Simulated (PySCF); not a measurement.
# What B97-D and PBE0 cost for BSi2AsN2H12

BSi2AsN2H12 has 18 atoms, and is taken here as neutral and with spin multiplicity 1. A TDDFT calculation at the PBE0/def2-SVPD level (242 basis functions) finished in 49 s in PySCF, on 1 thread of an Arm Neoverse V2. Every run below took under a minute.

Neighbour distances include: Si–N 1.75 Å, B–N 1.40 to 1.43 Å, As–H 1.49 to 1.51 Å, Si–H 1.46 to 1.47 Å. No bond of normal length joins BSi2N2H9 and AsH3, which come within 3.01 Å. TDDFT calculations with polarisability, computed with PySCF 2.14.0 (with in-house routines). Settings: def2-SVPD (242 functions); density fitting.
- B97-D (1 singlet and 5 triplets; Tamm–Dancoff): 49 s on 1 thread of an Arm Neoverse V1; lowest singlet excitation 5.46 eV, HOMO–LUMO gap 5.43 eV
- PBE0 (6 singlets and 2 triplets; also fields on a grid): 49 s on 1 thread of an Arm Neoverse V2; lowest singlet excitation 6.13 eV, HOMO–LUMO gap 7.25 eV

No ratio is drawn from the two times, since the runs differ in hardware and settings.

Each time is the wall time of a single run on a shared host, where other jobs can slow it. Results belong to these settings; their convergence is not shown here.
